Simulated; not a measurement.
# What HF and r²SCAN cost for ZnSiNH4O

ZnSiNH4O (SMILES O[SiH]=[NH+][ZnH]) has 8 atoms, and is taken here with a charge of +1 and with spin multiplicity 1. A run at the r²SCAN-D4/def2-SVP level (97 basis functions) finished in 0.80 s, on 2 threads of an Intel Xeon 6975P-C (Granite Rapids).

Neighbour distances include: Zn–N 1.96 Å, Si–O 1.57 Å, Si–N 1.66 Å, Zn–H 1.46 Å. Single points, computed with an electronic-structure code. Each one ran with 2 threads of an Intel Xeon 6975P-C (Granite Rapids).

| Method | Basis | Energy (hartree) | Wall time | Notes |
| --- | --- | --- | --- | --- |
| r²SCAN-D4 | def2-SVP (97 functions) | −2200.50769 | 0.80 s | no search from other starts |
| HF | STO-3G (41 functions) | −2172.58081 | 0.34 s |  |

No cost ratio is given, since the runs differ in settings.

The r²SCAN-D4/def2-SVP run was launched with `dft run input.yaml --threads 2 --pin off --max-ram 4350MiB --events-out events.jsonl --progress --plain --runs-dir runs`.

Times are wall-clock times, each measured once on a host shared with other jobs, which makes it rough. The program was a development build of December 2026, and later builds may differ in speed. Unless noted, its times include a search for a lower state from other starts. Results belong to these settings; their convergence is not shown here.
